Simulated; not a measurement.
# C2H8Ge: results and run times by method

C2H8Ge has 11 atoms, and is taken here as neutral and with spin multiplicity 3, which need not be its ground state. A run at the PBE0-D4/def2-TZVP level (158 basis functions) needed 6.5 s, on 4 threads of an Intel Xeon at 2.5 GHz. Every run below took under ten seconds.

Neighbour distances: Ge–C 1.98 Å, C–C 1.53 Å, Ge–H 1.55 Å, C–H 1.10 Å. Single points, run with an electronic-structure code. Settings: def2-TZVP (158 functions); unrestricted; no search from other starts. Each run used 4 threads of an Intel Xeon at 2.5 GHz.
- PBE-D4 (started from an earlier run): 4.1 s; energy −2157.35562 hartree
- r²SCAN-D4 (started from an earlier run): 7.5 s; energy −2157.72235 hartree
- PBE0-D4: 6.5 s; energy −2157.41928 hartree

No ratio to PBE-D4 is drawn for r²SCAN-D4 or PBE0-D4, because of different settings or a start from an earlier run.

The PBE0-D4 run was launched with `dft run in.yaml --threads 4 --pin off --events-out ev --progress --plain --max-ram 3916MiB`.

Times are wall-clock times, each measured once on a host shared with other jobs, which makes it rough. The program was a development build of December 2026, and later builds may differ in speed. Results belong to these settings; their convergence is not shown here.
